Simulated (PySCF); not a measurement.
# The cost of calculations on C6H10O

C6H10O (SMILES OCC1C=CCC1) has 17 atoms, and is taken here as neutral and with spin multiplicity 1. An NMR calculation at the PBE0/pcSseg-1 level (169 basis functions) took 10 s in PySCF, on 1 thread of an Arm Neoverse V2. Every run below took under a minute.

Neighbour distances: C–O 1.40 Å, C–C 1.32 to 1.54 Å, O–H 0.97 Å, C–H 1.08 to 1.10 Å. NMR calculations, run with PySCF 2.14.0 (with in-house routines). Settings: pcSseg-1 (169 functions); density fitting.

| Method | Mean C shielding (ppm) | Mean H shielding (ppm) | HOMO–LUMO gap (eV) | Wall time | Hardware |
| --- | --- | --- | --- | --- | --- |
| KT3 | 110.1 | 28.54 | 5.26 | 40 s | 1 thread, Intel Xeon Platinum 8488C (Sapphire Rapids) |
| PBE0 | 108.6 | 28.48 | 7.44 | 10 s | 1 thread, Arm Neoverse V2 |

No ratio is drawn from the two times, since the runs differ in hardware and settings.

Each time is the wall time of a single run on a host shared with other jobs, which makes it rough. The results hold for the settings shown, and need not be converged.
